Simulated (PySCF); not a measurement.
# How long does PBE0 take for C5H9NO2?

C5H9NO2 (SMILES C=C(CO)C(=O)NC) has 17 atoms, and is taken here as neutral and with spin multiplicity 1. An NMR calculation at the PBE0/pcSseg-1 level (181 basis functions) finished in 28 s in PySCF, on 1 thread of an Arm Neoverse V2.

Neighbour distances include: C–O 1.22 to 1.42 Å, C–N 1.35 to 1.44 Å, C–C 1.33 to 1.51 Å, O–H 0.96 Å. NMR calculations with field gradients, run with PySCF 2.14.0 (with in-house routines). Settings: density fitting.
- OPBE (3-21G, 90 functions; also a triplet excitation): 36 s on 1 thread of an Intel Xeon at 2.5 GHz; mean C shielding 117.5 ppm, mean H shielding 29.07 ppm, HOMO–LUMO gap 3.78 eV
- PBE0 (pcSseg-1, 181 functions; also fields on a grid): 28 s on 1 thread of an Arm Neoverse V2; mean C shielding 77.5 ppm, mean H shielding 27.40 ppm, HOMO–LUMO gap 6.28 eV

No cost ratio is given, since the runs differ in hardware and settings.

Times are wall-clock times, each measured once on a shared host, where other jobs can slow it. Results belong to these settings; their convergence is not shown here.
